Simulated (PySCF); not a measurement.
# What revPBE and B3LYP cost for CH8GeO2Si2

CH8GeO2Si2 (SMILES [GeH3][SiH]1OC[SiH2]O1) has 14 atoms, and is taken here as neutral and with spin multiplicity 1. An NMR calculation at the B3LYP/pcSseg-1 level (180 basis functions) took 31 s in PySCF, on 1 thread of an Arm Neoverse V2. Every run below took under a minute.

Neighbour distances include: Ge–Si 2.30 Å, Si–O 1.62 to 1.65 Å, Si–C 1.92 Å, C–O 1.42 Å. NMR calculations, run with PySCF 2.14.0 (with in-house routines). Settings: pcSseg-1 (180 functions); density fitting. Each run used 1 thread of an Arm Neoverse V2.

| Method | Mean C shielding (ppm) | Mean H shielding (ppm) | HOMO–LUMO gap (eV) | Wall time | Notes |
| --- | --- | --- | --- | --- | --- |
| revPBE | 126.9 | 27.54 | 5.62 | 16 s | continuum solvent, dichloromethane |
| B3LYP | 126.6 | 27.76 | 7.35 | 31 s | continuum solvent, acetone; also field gradients and fields on a grid |

No ratio is drawn from the two times, since the runs differ in settings.

Each time is the wall time of a single run on a host shared with other jobs, which makes it rough. Results belong to these settings; their convergence is not shown here.
